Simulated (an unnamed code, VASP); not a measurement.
# What PBE and HSE06 cost for Ga2AlN3

The system is a crystal of composition Ga2AlN3. A run at the HSE06 level (6 atoms, 6×6×2 k mesh) took 18 s in the unnamed code, on 4 threads of an Arm Neoverse V1.

Cell: 6 atoms, space group P3m1, edges of 3.150, 3.150 and 7.718 Å, angles of 90°, 90° and 120°, 11.06 Å³ per atom. Single points with forces and stress, run with the unnamed code. Settings: no spin polarisation.

| Method | Basis | k mesh | Gap (eV) | Pressure (GPa) | Largest force (eV/Å) | Wall time | Hardware | Notes |
| --- | --- | --- | --- | --- | --- | --- | --- | --- |
| PBE | PAW, 420 eV | 12×12×4 | 2.34 | 5.7 | 0.082 | 9.5 s | 4 threads, Intel Xeon at 2.5 GHz (Skylake/Cascade Lake) | also bands on a path |
| PBEsol | PAW, 420 eV | 6×6×2 | 2.29 | 0.3 | 0.065 | 0.89 s | 4 threads, Arm Neoverse V1 |  |
| r²SCAN | PAW, 500 eV | 12×12×4 | 2.81 | 0.0 | 0.002 | 15 s | 4 threads, Intel Xeon at 2.5 GHz (Skylake/Cascade Lake) | also bands on a path |
| HSE06 | PAW, 420 eV | 6×6×2 | 3.62 | −0.2 | 0.055 | 18 s | 4 threads, Arm Neoverse V1 |  |
| PBE0 | PAW, 420 eV | 6×6×2 | 4.33 | −0.3 | 0.057 | 1.7 min | 4 threads, Intel Xeon at 2.5 GHz (Skylake/Cascade Lake) | also bands on a path |

No ratio to PBE is drawn for r²SCAN, HSE06 or PBE0, since the runs differ in hardware or settings. From PBEsol to HSE06 the gap goes from 2.29 to 3.62 eV.

Starting cell: 6 atoms, space group P3m1, edges of 3.150, 3.150 and 7.717 Å, angles of 90°, 90° and 120°, 11.05 Å³ per atom. Relaxation of cell and atoms, computed with VASP 6.6.1. Settings: plane waves to 600 eV with PAW (Al, Ga_d, N); a 12×12×4 k mesh; no spin polarisation. r²SCAN result: relaxed volume 11.09 Å³/atom, gap 2.78 eV.

The HSE06 run was launched with `dft run input.yaml --threads 4 --pin off --max-ram 4608MiB --backend cpu --events-out ev --progress --plain --runs-dir out`.

Times are wall-clock times, each measured once on a host shared with other jobs, which makes it rough. The times of the unnamed code are those of a development build of December 2026. Gaps are read on the k mesh, which can miss the band edges. Results belong to these settings; their convergence is not shown here.
